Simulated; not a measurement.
# What PBE and r²SCAN cost for MgGeP2

The system is a crystal of composition MgGeP2. A relaxation of cell and atoms at the r²SCAN+rVV10 level (8 atoms, 12×12×2 k mesh) took 44 s, on 4 threads of an Arm Neoverse V1. Every run below took under a minute.

Starting cell: 8 atoms, space group P6_3/mmc, edges of 3.520, 3.520 and 13.142 Å, angles of 90°, 90° and 120°, 17.63 Å³ per atom. Relaxation of cell and atoms, computed with an electronic-structure code. Settings: plane waves to 500 eV with PAW; a 12×12×2 k mesh; no spin polarisation. r²SCAN+rVV10 took 44 s on 4 threads of an Arm Neoverse V1. Result: relaxed volume 17.84 Å³/atom, no gap.

Starting cell: 8 atoms, space group P6_3/mmc, edges of 3.547, 3.547 and 13.353 Å, angles of 90°, 90° and 120°, 18.18 Å³ per atom. Relaxation of cell and atoms, run with an electronic-structure code. Settings: plane waves to 420 eV with PAW; a 6×6×2 k mesh; no spin polarisation. PBE took 24 s on 1 thread of an Arm Neoverse V2. Result: relaxed volume 18.21 Å³/atom, no gap.

The r²SCAN+rVV10 run was launched with `dft run input.yaml --threads 4 --pin off --max-ram 4608MiB --backend cpu --events-out ev --progress --plain --runs-dir out`.

Each time is the wall time of a single run on a host shared with other jobs, which makes it rough. The times of the program are those of a development build of December 2026. The results hold for the settings shown, and need not be converged.
